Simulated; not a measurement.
# LaIn3N4: results and run times by method

The system is a crystal of composition LaIn3N4. A run at the HSE06 level (8 atoms, 4×4×2 k mesh) took 2.7 min, on one NVIDIA H100 GPU and 2 threads of an AMD EPYC 7R13 (Zen 3). Every run below took under five minutes.

Cell: 8 atoms, space group Pm, edges of 5.814, 3.667 and 6.401 Å, angles of 90°, 89.4° and 90°, 17.06 Å³ per atom. Single points with forces, stress and bands on a path, run with an electronic-structure code. Settings: no spin polarisation.
- PBE (plane waves to 420 eV with PAW; 4×8×4 mesh; also fields on a grid): 24 s on 2 threads of an AMD EPYC 7R13 (Zen 3); no gap, pressure 2.8 GPa, largest force 0.215 eV/Å
- r²SCAN (plane waves to 500 eV with PAW; 4×8×4 mesh): 31 s on 2 threads of an AMD EPYC 7R13 (Zen 3); gap 0.19 eV, pressure 0.0 GPa, largest force 0.004 eV/Å
- HSE06 (plane waves to 420 eV with PAW; 4×4×2 mesh): 2.7 min on one NVIDIA H100 GPU and 2 threads of an AMD EPYC 7R13 (Zen 3); gap 0.87 eV, pressure −1.1 GPa, largest force 0.089 eV/Å

No ratio to PBE is drawn for r²SCAN or HSE06, since the runs differ in hardware or settings.

Starting cell: 8 atoms, space group Pm, edges of 5.862, 3.702 and 6.451 Å, angles of 90°, 89.5° and 90°, 17.50 Å³ per atom. Relaxation of cell and atoms, run with an electronic-structure code. Settings: plane waves to 500 eV with PAW; a 4×6×4 k mesh; no spin polarisation. r²SCAN took 95 s on 2 threads of an AMD EPYC 7R13 (Zen 3). Result: relaxed volume 17.06 Å³/atom, gap 0.19 eV.

The r²SCAN (relaxation) run was launched with `dft run input.yaml --threads 2 --pin off --max-ram 20275MiB --backend cpu --events-out ev --progress --plain --runs-dir out`.

Each time is the wall time of a single run on a shared host, where other jobs can slow it. Other jobs may have used the GPU too. The times of the program are those of a development build of December 2026. Gaps are read on the k mesh, which can miss the band edges. Results belong to these settings; their convergence is not shown here.
